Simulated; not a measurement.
# The cost of calculations on C6H3NOS

C6H3NOS (SMILES N#Cc1csc(C=O)c1) has 12 atoms, and is taken here as neutral and with spin multiplicity 1. A run at the CCSD(T)/def2-SVP level (145 basis functions) needed 1.8 min, on 2 threads of an Intel Xeon at 2.5 GHz (Skylake/Cascade Lake). Every run below took under five minutes.

Neighbour distances include: C–S 1.71 to 1.75 Å, C–O 1.22 Å, C–N 1.17 Å, C–C 1.39 to 1.47 Å. Single points, computed with an electronic-structure code. Each run used 2 threads of an Intel Xeon at 2.5 GHz (Skylake/Cascade Lake).
- MP2 (def2-TZVPP, 332 functions; 13 frozen orbitals): 60 s; energy −757.42209 hartree, correlation energy −1.51695 hartree
- CCSD(T) (def2-SVP, 145 functions; 13 frozen orbitals): 1.8 min; energy −756.67896 hartree, correlation energy −1.32429 hartree

No cost ratio is given, since the runs differ in settings.

Another geometry was used too. Neighbour distances include: C–S 1.70 to 1.74 Å, C–O 1.20 Å, C–N 1.15 Å, C–C 1.37 to 1.45 Å. Single point, run with an electronic-structure code. Settings: def2-SVP (145 functions); no search from other starts. r²SCAN-D4 took 7.2 s on 2 threads of an Intel Xeon at 2.5 GHz (Skylake/Cascade Lake). Result: energy −757.96006 hartree, HOMO–LUMO gap 3.34 eV.

The CCSD(T)/def2-SVP run was launched with `dft run input.yaml --threads 2 --pin off --max-ram 5220MiB --events-out events.jsonl --progress --plain --runs-dir runs`.

Each time is the wall time of a single run on a host shared with other jobs, which makes it rough. The times of the program are those of a development build of December 2026. Unless noted, its times include a search for a lower state from other starts. The results hold for the settings shown, and need not be converged.
